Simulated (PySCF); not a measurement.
# C5H10OS: results and run times by method

C5H10OS (SMILES CSC(C)C(C)=O) has 17 atoms, and is taken here as neutral and with spin multiplicity 1. An NMR calculation at the PBE0/pcseg-1 level (152 basis functions) needed 30 s in PySCF, on 1 thread of an Arm Neoverse V1. Every run below took under a minute.

Neighbour distances: C–S 1.81 to 1.85 Å, C–O 1.21 Å, C–C 1.50 to 1.52 Å, C–H 1.09 Å. NMR calculations with field gradients, run with PySCF 2.14.0 (with in-house routines). Settings: density fitting. Hardware for each run: 1 thread of an Arm Neoverse V1.
- KT3 (cc-pVDZ, 152 functions; continuum solvent, dimethylsulfoxide; also a triplet excitation): 22 s; mean C shielding 138.2 ppm, mean H shielding 29.78 ppm, HOMO–LUMO gap 3.78 eV
- PBE0 (pcseg-1, 152 functions; also fields on a grid): 30 s; mean C shielding 133.7 ppm, mean H shielding 29.81 ppm, HOMO–LUMO gap 5.92 eV

No ratio is drawn from the two times, since the runs differ in settings.

Times are wall-clock times, each measured once on a host shared with other jobs, which makes it rough. Results belong to these settings; their convergence is not shown here.
